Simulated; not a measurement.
# How long does HSE06 take for ThSn2?

The system is a crystal of composition ThSn2. A run at the HSE06 level (6 atoms, 6×6×6 k mesh) finished in 5.2 min, on 4 threads of an Arm Neoverse V2.

Cell: 6 atoms, space group Cmcm, edges of 8.756, 8.756 and 4.436 Å, angles of 90°, 90° and 149.8°, 28.51 Å³ per atom. Single points with forces, stress, populations and fields on a grid, computed with an electronic-structure code. Settings: a 6×6×6 k mesh; no spin polarisation. Each run used 4 threads of an Arm Neoverse V2.

| Method | Basis | Gap (eV) | Pressure (GPa) | Largest force (eV/Å) | Wall time | Notes |
| --- | --- | --- | --- | --- | --- | --- |
| PBE | PAW, 420 eV | none | 0.0 | 0.009 | 48 s | also bands on a path, DOS and Bader charges |
| r²SCAN | PAW, 500 eV | none | −0.4 | 0.163 | 21 s |  |
| HSE06 | PAW, 420 eV | none | −1.4 | 0.126 | 5.2 min |  |

No ratio to PBE is drawn for r²SCAN or HSE06, since the runs differ in settings.

Starting cell: 6 atoms, space group Cmcm, edges of 8.634, 8.634 and 4.412 Å, angles of 90°, 90° and 149.5°, 27.79 Å³ per atom. Relaxation at fixed volume, run with an electronic-structure code. Settings: plane waves to 500 eV with PAW; a 6×6×6 k mesh; no spin polarisation. r²SCAN-D4 took 34 s on 8 threads of an Arm Neoverse V2. Result: no gap.

The HSE06 run was launched with `dft run input.yaml --threads 4 --pin off --max-ram 8192MiB --backend cpu --events-out ev --progress --plain --runs-dir out`.

Each time is the wall time of a single run on a shared host, where other jobs can slow it. The times of the program are those of a development build of December 2026. The results hold for the settings shown, and need not be converged.
